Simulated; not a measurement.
# C8H24Si9: results and run times by method

C8H24Si9 has 41 atoms, and is taken here with a charge of −1 and with spin multiplicity 2. A run at the PBE-QIDH/6-31++G** level (486 basis functions) needed 57 s, on one NVIDIA H100 GPU and 2 threads of an AMD EPYC 7R13 (Zen 3).

Neighbour distances: Si–C 1.90 to 1.91 Å, Si–H 1.51 Å, C–H 1.11 to 1.12 Å. Single points, run with an electronic-structure code. Settings: unrestricted; density fitting. Each one ran with one NVIDIA H100 GPU and 2 threads of an AMD EPYC 7R13 (Zen 3).

| Method | Basis | Energy (hartree) | Wall time | Notes |
| --- | --- | --- | --- | --- |
| PBE-D4 | def2-TZVP (725 functions) | −2923.42979 | 15 s | no search from other starts; started from an earlier run |
| PBE0-D4 | def2-TZVP (725 functions) | −2923.74235 | 24 s | no search from other starts |
| PBE-QIDH | 6-31++G** (486 functions) | −2922.40309 | 57 s | 53 frozen orbitals |

No ratio to PBE-D4/def2-TZVP is drawn for PBE0-D4/def2-TZVP or PBE-QIDH/6-31++G**, since the runs differ in settings. The highest filled level lies above zero in at least one run, where the extra charge is then held only by the finite basis.

The PBE-QIDH/6-31++G** run was launched with `dft run in.yaml --threads 2 --pin off --events-out ev --progress --plain --max-ram 22528MiB --backend cuda --devices 0, --max-vram 18GiB`.

Each time is the wall time of a single run on a shared host, where other jobs can slow it. Other jobs may have used the GPU too. The times of the program are those of a development build of December 2026. Unless noted, its times include a search for a lower state from other starts. The results hold for the settings shown, and need not be converged.
